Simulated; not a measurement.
# C2H3FSi at 6 levels of theory: results, times and hardware

C2H3FSi has 7 atoms, and is taken here as neutral and with spin multiplicity 1. A run at the CCSD(T)/def2-TZVPP level (177 basis functions) took 47 s, on 2 threads of an Arm Neoverse V1.

Neighbour distances: Si–C 1.70 to 1.76 Å, C–F 1.33 Å, C–H 1.08 to 1.09 Å. Single points, run with an electronic-structure code. Settings: def2-TZVPP (177 functions). Each one ran with 2 threads of an Arm Neoverse V1.

| Method | Energy (hartree) | Correlation energy (hartree) | HOMO–LUMO gap (eV) | Wall time | Notes |
| --- | --- | --- | --- | --- | --- |
| PBE-D4 | −466.95520 | – | – | 1.9 s |  |
| r²SCAN-D4 | −467.17492 | – | – | 3.8 s |  |
| B3LYP-D4 | −467.32038 | – | – | 2.6 s |  |
| PBE0-D4 | −466.97541 | – | 4.12 | 2.4 s |  |
| ωB97M-V | −467.20350 | – | – | 9.0 s |  |
| CCSD(T) | −466.51907 | −0.75419 | – | 47 s | 8 frozen orbitals |

With matching settings and hardware, r²SCAN-D4 took about 2.0 times as long as PBE-D4, ωB97M-V about 4.9 times and CCSD(T) about 25 times.

The CCSD(T) run was launched with `dft run in.yaml --threads 2 --pin off --events-out ev --progress --plain --max-ram 4352MiB`.

Times are wall-clock times, each measured once on a shared host, where other jobs can slow it. The program was a development build of December 2026, and later builds may differ in speed. Unless noted, its times include a search for a lower state from other starts. Results belong to these settings; their convergence is not shown here.
